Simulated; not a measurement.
# Cu6Al2: results and run times by method

Cu6Al2 has 8 atoms, and is taken here as neutral and with spin multiplicity 1. A run at the PBE0-D4/def2-TZVP level (344 basis functions) took 46 s, on 4 threads of an Arm Neoverse V2, building on an earlier run. Every run below took under a minute.

Neighbour distances: Cu–Cu 2.29 to 2.41 Å, Cu–Al 2.49 to 2.57 Å, Al–Al 2.64 Å. Single points, computed with an electronic-structure code. Settings: def2-TZVP (344 functions); no search from other starts; started from an earlier run. Each one ran with 4 threads of an Arm Neoverse V2.
- PBE-D4 (also forces): 18 s; energy −10326.53343 hartree, HOMO–LUMO gap 0.48 eV, dipole 0.56 D
- r²SCAN-D4: 39 s; energy −10328.08734 hartree, HOMO–LUMO gap 0.51 eV
- PBE0-D4: 46 s; energy −10326.47799 hartree, HOMO–LUMO gap 1.53 eV

No ratio to PBE-D4 is drawn for r²SCAN-D4 or PBE0-D4, since the runs differ in settings.

The PBE0-D4 run was launched with `dft run in.yaml --threads 4 --pin off --events-out ev --progress --plain --max-ram 6963MiB`.

Times are wall-clock times, each measured once on a host shared with other jobs, which makes it rough. The times of the program are those of a development build of December 2026. Results belong to these settings; their convergence is not shown here.
